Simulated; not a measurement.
# Timings for C6H7F: r²SCAN, CCSD(T) and more

C6H7F (SMILES C#CC1CC(F)C1) has 14 atoms, and is taken here as neutral and with spin multiplicity 1. A run at the CCSD(T)/def2-SVP level (133 basis functions) finished in 85 s, on 2 threads of an AMD EPYC (Zen 3).

Neighbour distances: C–F 1.37 Å, C–C 1.21 to 1.57 Å, C–H 1.07 to 1.10 Å. Single points, run with an electronic-structure code. Each run used 2 threads of an AMD EPYC (Zen 3).
- MP2 (def2-TZVPP, 315 functions; 7 frozen orbitals): 30 s; energy −331.96850 hartree, correlation energy −1.21527 hartree
- CCSD(T) (def2-SVP, 133 functions; 7 frozen orbitals): 85 s; energy −331.44309 hartree, correlation energy −1.06955 hartree

No cost ratio is given, since the runs differ in settings.

Another geometry was used too. Neighbour distances: C–F 1.38 Å, C–C 1.20 to 1.55 Å, C–H 1.05 to 1.09 Å. Single point, computed with an electronic-structure code. Settings: def2-SVP (133 functions); no search from other starts. r²SCAN-D4 took 6.0 s on 2 threads of an AMD EPYC (Zen 3). Result: energy −332.15390 hartree, HOMO–LUMO gap 7.06 eV.

The CCSD(T)/def2-SVP run was launched with `dft run input.yaml --threads 2 --pin off --max-ram 5220MiB --events-out events.jsonl --progress --plain --runs-dir runs`.

Times are wall-clock times, each measured once on a shared host, where other jobs can slow it. The program was a development build of December 2026, and later builds may differ in speed. Unless noted, its times include a search for a lower state from other starts. Results belong to these settings; their convergence is not shown here.
